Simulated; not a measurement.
# How long does CCSD(T) take for GeSiPH6?

GeSiPH6 (SMILES [SiH2]=[PH+][GeH3]) has 9 atoms, and is taken here with a charge of +1 and with spin multiplicity 1. A run at the CCSD(T)/def2-TZVP level (158 basis functions) finished in 33 s, on 2 threads of an Arm Neoverse V1. Every run below took under a minute.

Neighbour distances include: Ge–P 2.39 Å, Si–P 2.12 Å, Ge–H 1.54 Å, P–H 1.43 Å. Single points, computed with an electronic-structure code. Hardware for each run: 2 threads of an Arm Neoverse V1.

| Method | Basis | Energy (hartree) | Correlation energy (hartree) | HOMO–LUMO gap (eV) | Wall time | Notes |
| --- | --- | --- | --- | --- | --- | --- |
| PBE0 | def2-TZVPD (194 functions) | −2710.65663 | – | 4.54 | 7.5 s | also forces |
| CCSD(T) | def2-TZVP (158 functions) | −2708.84518 | −0.56987 | – | 33 s | 19 frozen orbitals |

No ratio is drawn from the two times, since the runs differ in settings.

Another geometry was used too. Neighbour distances include: Ge–P 2.37 Å, Si–P 2.18 Å, Ge–H 1.49 to 1.50 Å, P–H 1.41 Å. Single point, run with an electronic-structure code. Settings: def2-SVP (98 functions); no search from other starts. r²SCAN-D4 took 1.9 s on 2 threads of an Arm Neoverse V1. Result: energy −2710.62006 hartree.

The CCSD(T)/def2-TZVP run was launched with `dft run input.yaml --threads 2 --pin off --max-ram 4350MiB --events-out events.jsonl --progress --plain --runs-dir runs`.

Each time is the wall time of a single run on a host shared with other jobs, which makes it rough. The program was a development build of December 2026, and later builds may differ in speed. Unless noted, its times include a search for a lower state from other starts. The results hold for the settings shown, and need not be converged.
